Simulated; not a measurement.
# NH2TeO at 3 levels of theory: results, times and hardware

NH2TeO (SMILES [NH-][Te]O) has 5 atoms, and is taken here with a charge of −1 and with spin multiplicity 1. A run at the CCSD(T)/def2-SVPD level (94 basis functions) took 22 s, on 1 thread of an AMD EPYC 7R43 (Zen 3).

Neighbour distances: Te–O 2.16 Å, N–Te 1.99 Å, O–H 0.97 Å, N–H 1.03 Å. Single points, run with an electronic-structure code. Settings: core potential. Each one ran with 1 thread of an AMD EPYC 7R43 (Zen 3).

| Method | Basis | Energy (hartree) | Correlation energy (hartree) | Wall time | Notes |
| --- | --- | --- | --- | --- | --- |
| MP2 | def2-TZVPPD (170 functions) | −398.44743 | −0.96401 | 9.0 s | 6 frozen orbitals |
| CCSD(T) | def2-SVPD (94 functions) | −397.89823 | −0.58484 | 22 s | 6 frozen orbitals |

No cost ratio is given, since the runs differ in settings.

Another geometry was used too. Neighbour distances: Te–O 2.21 Å, N–Te 1.95 Å, O–H 0.95 Å, N–H 1.03 Å. Single point, run with an electronic-structure code. Settings: def2-SVPD (94 functions); no search from other starts; core potential. r²SCAN-D4 took 3.3 s on 1 thread of an AMD EPYC 7R43 (Zen 3). Result: energy −399.13110 hartree.

The CCSD(T)/def2-SVPD run was launched with `dft run input.yaml --threads 1 --pin off --max-ram 2610MiB --events-out events.jsonl --progress --plain --runs-dir runs`.

Times are wall-clock times, each measured once on a host shared with other jobs, which makes it rough. The program was a development build of December 2026, and later builds may differ in speed. Unless noted, its times include a search for a lower state from other starts. The results hold for the settings shown, and need not be converged.
